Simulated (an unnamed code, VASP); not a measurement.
BaTe at 2 levels of theory: results, times and hardware

The system is a crystal of composition BaTe. A relaxation of cell and atoms at the r²SCAN+rVV10 level (8 atoms, 6×6×2 k mesh) finished in 98 s in the unnamed code, on 4 threads of an Arm Neoverse V1.

Starting cell: 8 atoms, space group P6_3mc, edges of 5.824, 5.824 and 13.570 Å, angles of 90°, 90° and 120°, 49.82 Å³ per atom. Relaxation of cell and atoms, run with the unnamed code. Settings: plane waves to 500 eV with PAW; a 6×6×2 k mesh; no spin polarisation. r²SCAN+rVV10 took 98 s on 4 threads of an Arm Neoverse V1. Result: relaxed volume 51.08 Å³/atom, gap 2.44 eV.

Another cell: 4 atoms, space group P6_3/mmc, edges of 5.979, 5.979 and 7.000 Å, angles of 90°, 90° and 120°, 54.19 Å³ per atom. Single point with forces and stress, run with VASP 6.6.1. Settings: plane waves to 520 eV with PAW (Ba_sv, Te); an 8×8×5 k mesh; no spin polarisation; PBE. Result: gap 1.93 eV, pressure 0.2 GPa.

A busy host probably lengthened the run of PBE.

The r²SCAN+rVV10 run was launched with:
    dft run input.yaml --threads 4 --pin off --max-ram 4608MiB --backend cpu --events-out ev --progress --plain --runs-dir out

Each time is the wall time of a single run on a shared host, where other jobs can slow it. The unnamed code was a development build of December 2026, and later builds may differ in speed. Gaps are read on the k mesh, which can miss the band edges. The results hold for the settings shown, and need not be converged.
